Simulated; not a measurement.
# Timings for C2HSeSi: r²SCAN, CCSD(T) and more

C2HSeSi (SMILES C#C[Si]=[Se]) has 5 atoms, and is taken here as neutral and with spin multiplicity 2. A run at the CCSD(T)/def2-SVP level (83 basis functions) took 30 s, on 1 thread of an Arm Neoverse V1.

Neighbour distances: Si–Se 2.10 Å, Si–C 1.82 Å, C–C 1.22 Å, C–H 1.08 Å. Single points, computed with an electronic-structure code. Settings: unrestricted. Each run used 1 thread of an Arm Neoverse V1.

| Method | Basis | Energy (hartree) | Correlation energy (hartree) | Dipole (D) | Wall time | Notes |
| --- | --- | --- | --- | --- | --- | --- |
| PBE0 | def2-TZVPD (183 functions) | −2767.31281 | – | 2.73 | 23 s | also forces |
| MP2 | def2-TZVPP (166 functions) | −2765.70740 | −0.64591 | – | 53 s | 16 frozen orbitals |
| CCSD(T) | def2-SVP (83 functions) | −2765.16526 | −0.59152 | – | 30 s | 16 frozen orbitals |

No ratio to PBE0/def2-TZVPD is drawn for MP2/def2-TZVPP or CCSD(T)/def2-SVP, since the runs differ in settings.

Another geometry was used too. Neighbour distances: Si–Se 2.14 Å, Si–C 1.84 Å, C–C 1.21 Å, C–H 1.05 Å. Single point, run with an electronic-structure code. Settings: def2-SVP (83 functions); unrestricted; no search from other starts. r²SCAN-D4 took 5.4 s on 1 thread of an Arm Neoverse V1. Result: energy −2767.25677 hartree.

The CCSD(T)/def2-SVP run was launched with `dft run input.yaml --threads 1 --pin off --max-ram 2610MiB --events-out events.jsonl --progress --plain --runs-dir runs`.

Each time is the wall time of a single run on a host shared with other jobs, which makes it rough. The program was a development build of December 2026, and later builds may differ in speed. Unless noted, its times include a search for a lower state from other starts. The results hold for the settings shown, and need not be converged.
